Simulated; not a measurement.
# TiSiN4H10 at 8 levels of theory: results, times and hardware

TiSiN4H10 has 16 atoms, and is taken here as neutral and with spin multiplicity 1. A run at the CCSD(T)/def2-TZVPP level took 7.2 min, on 8 threads of an Intel Xeon 6975P-C (Granite Rapids). Every run below took under ten minutes.

Neighbour distances include: Ti–Si 3.19 Å, Ti–N 1.87 to 1.90 Å, Si–N 1.74 Å, Si–H 1.50 Å. Single points, computed with an electronic-structure code. Settings: def2-TZVPP. Each one ran with 8 threads of an Intel Xeon 6975P-C (Granite Rapids).

| Method | Energy (hartree) | Dipole (D) | Wall time | Notes |
| --- | --- | --- | --- | --- |
| PBE-D4 | −1363.62937 | 1.80 | 2.2 s | also forces |
| r²SCAN-D4 | −1364.08352 | 1.82 | 3.4 s | also forces |
| B3LYP-D4 | −1364.32300 | 1.75 | 4.3 s | also forces |
| PBE0-D4 | −1363.67089 | 1.79 | 4.2 s | also forces |
| ωB97M-V | −1364.06196 | 1.81 | 8.8 s | also forces |
| B2PLYP | −1363.78963 | – | 8.4 s |  |
| MP2 | −1362.63988 | – | 4.5 s |  |
| CCSD(T) | −1362.75164 | – | 7.2 min |  |

On like hardware and at like settings, r²SCAN-D4 took about 1.5 times as long as PBE-D4, and ωB97M-V about 4.0 times. No ratio to PBE-D4 is drawn for B2PLYP, MP2 or CCSD(T), since the runs differ in settings.

The CCSD(T) run was launched with `dft run input.yaml --threads 8 --pin off --max-ram 18432MiB --backend cpu --events-out ev --progress --plain --runs-dir out`.

Times are wall-clock times, each measured once on a host shared with other jobs, which makes it rough. The program was a development build of December 2026, and later builds may differ in speed. Unless noted, its times include a search for a lower state from other starts. Results belong to these settings; their convergence is not shown here.
